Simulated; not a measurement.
# The cost of calculations on CFSi2

CFSi2 has 4 atoms, and is taken here with a charge of +1 and with spin multiplicity 1. A run at the CCSD(T)/def2-TZVPP level (146 basis functions) finished in 18 s, on 2 threads of an Arm Neoverse V1. Every run below took under a minute.

Neighbour distances: Si–Si 2.71 Å, Si–F 1.54 Å, Si–C 1.65 to 1.75 Å. Single points, run with an electronic-structure code. Each one ran with 2 threads of an Arm Neoverse V1.
- PBE0 (def2-TZVPD, 163 functions; also forces): 3.6 s; energy −716.23346 hartree, HOMO–LUMO gap 4.40 eV
- CCSD(T) (def2-TZVPP, 146 functions; 12 frozen orbitals): 18 s; energy −715.50214 hartree, correlation energy −0.62407 hartree

No cost ratio is given, since the runs differ in settings.

The CCSD(T)/def2-TZVPP run was launched with `dft run input.yaml --threads 2 --pin off --max-ram 4350MiB --events-out events.jsonl --progress --plain --runs-dir runs`.

Times are wall-clock times, each measured once on a shared host, where other jobs can slow it. The program was a development build of December 2026, and later builds may differ in speed. Unless noted, its times include a search for a lower state from other starts. Results belong to these settings; their convergence is not shown here.
